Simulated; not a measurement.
# Si18N24F: results and run times by method

The system is a supercell of composition Si18N24F. A run at the HSE06 level (43 atoms, 1×1×1 shifted k mesh) needed 26 s, on one NVIDIA H100 GPU and 4 threads of an AMD EPYC 7R13 (Zen 3). Every run below took under a minute.

Cell: 43 atoms, edges of 7.625, 7.625 and 8.731 Å, angles of 90°, 90° and 120°, 10.22 Å³ per atom. Single point with forces, populations and analysis of states, run with an electronic-structure code. Settings: plane waves to 420 eV with PAW; a 1×1×1 shifted k mesh; spin-polarised; symmetry off. HSE06 took 26 s on one NVIDIA H100 GPU and 4 threads of an AMD EPYC 7R13 (Zen 3). Result: gap 3.35 eV, largest force 0.357 eV/Å, net moment 1.00 μB.

Starting cell: 43 atoms, edges of 7.625, 7.625 and 8.731 Å, angles of 90°, 90° and 120°, 10.22 Å³ per atom. Its atoms' positions may differ from those above. Relaxation of the atoms, computed with an electronic-structure code. Further output: populations. Settings: plane waves to 420 eV with PAW; a 1×1×1 shifted k mesh; spin-polarised; symmetry off. PBEsol took 16 s on one NVIDIA H100 GPU and 4 threads of an AMD EPYC 7R13 (Zen 3). Result: gap 0.50 eV, net moment 1.00 μB.

The HSE06 run was launched with `dft run in.yaml --threads 4 --pin off --max-ram 61750MiB --runs-dir r --events-out ev --progress --plain --backend cuda --devices 0, --max-vram 37GiB`.

Times are wall-clock times, each measured once on a shared host, where other jobs can slow it. Other jobs may have used the GPU too. The program was a development build of December 2026, and later builds may differ in speed. With spin, its times can include a search for a lower state. Gaps lie between the cell's highest filled and lowest empty level on the k mesh. The 1×1×1 mesh is coarse, and a denser one would cost more. Results belong to these settings; their convergence is not shown here.
